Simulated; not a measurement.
# The cost of calculations on C3HFO

C3HFO (SMILES O=CC#CF) has 6 atoms, and is taken here as neutral and with spin multiplicity 1. A run at the CCSD(T)/def2-TZVPP level (169 basis functions) finished in 9.0 s, on 2 threads of an Intel Xeon 6975P-C (Granite Rapids). Every run below took under ten seconds.

Neighbour distances: C–F 1.26 Å, C–O 1.20 Å, C–C 1.20 to 1.44 Å, C–H 1.11 Å. Single points, computed with an electronic-structure code. Each one ran with 2 threads of an Intel Xeon 6975P-C (Granite Rapids).

| Method | Basis | Energy (hartree) | Correlation energy (hartree) | HOMO–LUMO gap (eV) | Dipole (D) | Wall time | Notes |
| --- | --- | --- | --- | --- | --- | --- | --- |
| BLYP-D4 | def2-TZVPP (169 functions) | −289.95141 | – | 3.51 | – | 0.80 s |  |
| revPBE-D4 | def2-TZVPP (169 functions) | −289.91758 | – | 3.49 | – | 0.80 s |  |
| B97M-V | def2-TZVPP (169 functions) | −289.92911 | – | 4.31 | – | 3.0 s |  |
| r²SCAN-D4 | def2-TZVPP (169 functions) | −289.83944 | – | 3.99 | 2.73 | 1.7 s | also forces |
| HSE06-D4 | def2-TZVPP (169 functions) | −289.65903 | – | 5.44 | – | 1.1 s |  |
| PBE0-D4 | def2-TZVPP (169 functions) | −289.67235 | – | 6.23 | – | 1.0 s |  |
| r²SCAN0-D4 | def2-TZVPP (169 functions) | −289.79297 | – | 6.59 | – | 1.8 s |  |
| PBE-QIDH | def2-TZVPP (169 functions) | −289.62062 | – | – | – | 2.1 s | 5 frozen orbitals |
| MP2 | def2-QZVPP (315 functions) | −289.48940 | −0.98941 | – | – | 7.0 s | 5 frozen orbitals |
| RPA@PBE | def2-TZVPP (169 functions) | −289.82878 | −1.39990 | – | – | 2.2 s | 5 frozen orbitals |
| CCSD(T) | def2-TZVPP (169 functions) | −289.45348 | −0.96582 | – | – | 9.0 s | 5 frozen orbitals |

At the same numerical settings on the same kind of machine, PBE-QIDH/def2-TZVPP took about 0.71 times as long as B97M-V/def2-TZVPP, RPA@PBE/def2-TZVPP about 0.75 times and CCSD(T)/def2-TZVPP about 3.1 times. A ratio under one can come from fewer iterations or a quieter host. No ratio to B97M-V/def2-TZVPP is drawn for MP2/def2-QZVPP, since the runs differ in settings.

The CCSD(T)/def2-TZVPP run was launched with `dft run in.yaml --threads 2 --pin off --events-out ev --progress --plain --max-ram 4352MiB`.

Times are wall-clock times, each measured once on a host shared with other jobs, which makes it rough. The times of the program are those of a development build of December 2026. Unless noted, its times include a search for a lower state from other starts. Results belong to these settings; their convergence is not shown here.
